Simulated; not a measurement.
# Timings for C2H2Al: HF and r²SCAN

C2H2Al (SMILES C=[C+][Al]) has 5 atoms, and is taken here with a charge of +1 and with spin multiplicity 1. A run at the r²SCAN-D4/def2-SVP level (56 basis functions) took 2.5 s, on 1 thread of an AMD EPYC (Zen 3). Every run below took under ten seconds.

Neighbour distances: Al–C 1.97 Å, C–C 1.28 Å, C–H 1.09 to 1.10 Å. Single points, run with an electronic-structure code. Hardware for each run: 1 thread of an AMD EPYC (Zen 3).

| Method | Basis | Energy (hartree) | Wall time | Notes |
| --- | --- | --- | --- | --- |
| r²SCAN-D4 | def2-SVP (56 functions) | −319.22120 | 2.5 s | no search from other starts |
| HF | STO-3G (21 functions) | −314.68604 | 0.27 s |  |

No ratio is drawn from the two times, since the runs differ in settings.

The r²SCAN-D4/def2-SVP run was launched with `dft run input.yaml --threads 1 --pin off --max-ram 2610MiB --events-out events.jsonl --progress --plain --runs-dir runs`.

Times are wall-clock times, each measured once on a host shared with other jobs, which makes it rough. The program was a development build of December 2026, and later builds may differ in speed. Unless noted, its times include a search for a lower state from other starts. Results belong to these settings; their convergence is not shown here.
